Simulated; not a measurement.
The cost of calculations on C3H8BNSi

C3H8BNSi (SMILES BC1(C)[SiH2]C1=N) has 14 atoms, and is taken here as neutral and with spin multiplicity 1. A geometry optimisation at the r²SCANh/STO-3G level (42 basis functions) needed 95 s, on 1 thread of an Arm Neoverse V2. Every run below took under five minutes.

Neighbour distances at the start include: Si–C 1.75 to 1.98 Å, C–N 1.30 Å, C–C 1.47 to 1.50 Å, B–C 1.59 Å. Geometry optimisations, computed with an electronic-structure code.

Method   Basis                     Energy (hartree)  Dipole (D)  Wall time  Hardware                                         Notes
PBE-D4   def2-SVP (128 functions)  −487.50030        1.58        29 s       4 threads, Intel Xeon Platinum 8375C (Ice Lake)
r²SCANh  STO-3G (42 functions)     −482.21207        1.90        95 s       1 thread, Arm Neoverse V2                        no search from other starts

No cost ratio is given, since the runs differ in hardware and settings.

The r²SCANh/STO-3G run was launched with:
    dft run input.yaml --threads 1 --pin off --max-ram 2048MiB --backend cpu --events-out ev --progress --plain --runs-dir out

Each time is the wall time of a single run on a host shared with other jobs, which makes it rough. The program was a development build of December 2026, and later builds may differ in speed. Unless noted, its times include a search for a lower state from other starts. The results hold for the settings shown, and need not be converged.
